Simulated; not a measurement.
The cost of calculations on C2H2Mg

C2H2Mg has 5 atoms, and is taken here as neutral and with spin multiplicity 1. A run at the r²SCAN-D4/def2-SVP level (56 basis functions) needed 0.69 s, on 2 threads of an Intel Xeon at 2.7 GHz. Every run below took under ten seconds.

Neighbour distances: Mg–C 2.07 Å, C–C 1.32 Å, C–H 1.09 to 1.10 Å. Single points, run with an electronic-structure code. Hardware for each run: 2 threads of an Intel Xeon at 2.7 GHz.

Method     Basis                    Energy (hartree)  Wall time  Notes
r²SCAN-D4  def2-SVP (56 functions)  −277.14215        0.69 s     no search from other starts
HF         STO-3G (21 functions)    −272.85522        0.12 s

No ratio is drawn from the two times, since the runs differ in settings.

The r²SCAN-D4/def2-SVP run was launched with:
    dft run input.yaml --threads 2 --pin off --max-ram 4350MiB --events-out events.jsonl --progress --plain --runs-dir runs

Each time is the wall time of a single run on a shared host, where other jobs can slow it. The times of the program are those of a development build of December 2026. Unless noted, its times include a search for a lower state from other starts. Results belong to these settings; their convergence is not shown here.
